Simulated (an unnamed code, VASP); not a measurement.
# CdS at 4 levels of theory: results, times and hardware

The system is a periodic cell of composition CdS. A run at the PBE0 level (32 atoms, 1×1×1 k mesh) took 11 min in VASP, with 1 MPI rank on an Intel Xeon.

Cell: 32 atoms, space group P6_3mc, edges of 8.328, 8.328 and 13.535 Å, angles of 90°, 90° and 120°, 25.40 Å³ per atom. Single points with forces and stress, computed with VASP 6.6.1. Settings: no spin polarisation.

| Method | Basis | k mesh | Gap (eV) | Pressure (GPa) | Largest force (eV/Å) | Wall time | Hardware | Notes |
| --- | --- | --- | --- | --- | --- | --- | --- | --- |
| LDA | PAW (Cd, S), 500 eV | 1×1×1 shifted | 3.05 | −3.9 | 0.123 | 4.0 min | 1 MPI rank, Intel Xeon | symmetry off; also fields on a grid |
| PBE | PAW (Cd, S), 500 eV | 1×1×1 shifted | 3.24 | 1.1 | 0.122 | 4.9 min | 1 MPI rank, Intel Xeon | symmetry off; also fields on a grid |
| PBE0 | PAW (Cd, S), 400 eV | 1×1×1 | 2.95 | 1.2 | 0.218 | 11 min | 1 MPI rank, Intel Xeon | PRECFOCK = Fast |
| PBE0 | PAW (Cd, S), 400 eV | 1×1×1 | 2.95 | 1.2 | 0.218 | 1.7 min | 1 × NVIDIA H100 + 1 MPI rank, AMD EPYC 7R13 (Zen 3) | PRECFOCK = Fast; also fields on a grid |

No ratio to PBE is drawn for PBE0 (CPU) or PBE0 (GPU), since the runs differ in hardware or settings. The times of PBE0 (CPU) and PBE0 (GPU) include a first step with PBE, which took 2.3 min and 35 s. A busy host probably lengthened the run of PBE0 (GPU).

The cell is the same as above. Single points with forces and stress, run with the unnamed code. Settings: no spin polarisation. Hardware for each run: 8 threads of an Intel Xeon 6975P-C (Granite Rapids).

| Method | Basis | k mesh | Gap (eV) | Pressure (GPa) | Largest force (eV/Å) |
| --- | --- | --- | --- | --- | --- |
| PBE | PAW (an earlier set), 420 eV | 2×2×2 shifted | 2.26 | 1.4 | 0.012 |
| r²SCAN | PAW (an earlier set), 500 eV | 1×1×1 shifted | 3.68 | −0.5 | 0.124 |

Each step of the PBE0 (CPU) run was launched with `mpirun -np 1 vasp_gam > vasp.out`.

Each time is the wall time of a single run on a host shared with other jobs, which makes it rough. Other jobs may have used the GPU too. The unnamed code was a development build of December 2026. Gaps are read on the k mesh, which can miss the band edges. The 1×1×1 mesh is coarse, and a denser one would cost more. The results hold for the settings shown, and need not be converged.
